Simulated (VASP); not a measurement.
# TbTe: results and run times by method

The system is a crystal of composition TbTe. A run at the r²SCAN+U level (2 atoms, 5×5×5 k mesh) finished in 62 s in VASP, with 1 MPI rank on an Intel Xeon 6975P-C (Granite Rapids).

Cell: 2 atoms, space group Fm-3m, edges of 4.320 Å, angles of 60°, 28.51 Å³ per atom. Single points, computed with VASP 6.6.1. Settings: a 5×5×5 k mesh.

| Method | Basis | Gap (eV) | Pressure (GPa) | Net moment (μB) | Wall time | Hardware | Notes |
| --- | --- | --- | --- | --- | --- | --- | --- |
| LDA+U | PAW (Tb, Te), 600 eV | none | 0.5 | – | 18 s | 1 MPI rank, Intel Xeon Platinum 8488C (Sapphire Rapids) | U = 6 eV on Tb; no spin polarisation |
| PBE+U | PAW (Tb, Te), 600 eV | none | 3.6 | 5.78 | 46 s | 1 MPI rank, Intel Xeon Platinum 8488C (Sapphire Rapids) | U = 4 eV on Tb; spin-polarised; also populations |
| r²SCAN+U | PAW (Tb, Te), 520 eV | none | 2.8 | 5.82 | 62 s | 1 MPI rank, Intel Xeon 6975P-C (Granite Rapids) | U = 1 eV on Tb; spin-polarised; also populations |

No ratio to PBE+U is drawn for r²SCAN+U, since the runs differ in hardware and settings. The time of r²SCAN+U includes a first step with PBE, which took 17 s.

Each step of the r²SCAN+U run was launched with `mpirun -np 1 vasp_std > vasp.out`.

Each time is the wall time of a single run on a shared host, where other jobs can slow it. Some runs may not have reached the lowest state. Results belong to these settings; their convergence is not shown here.
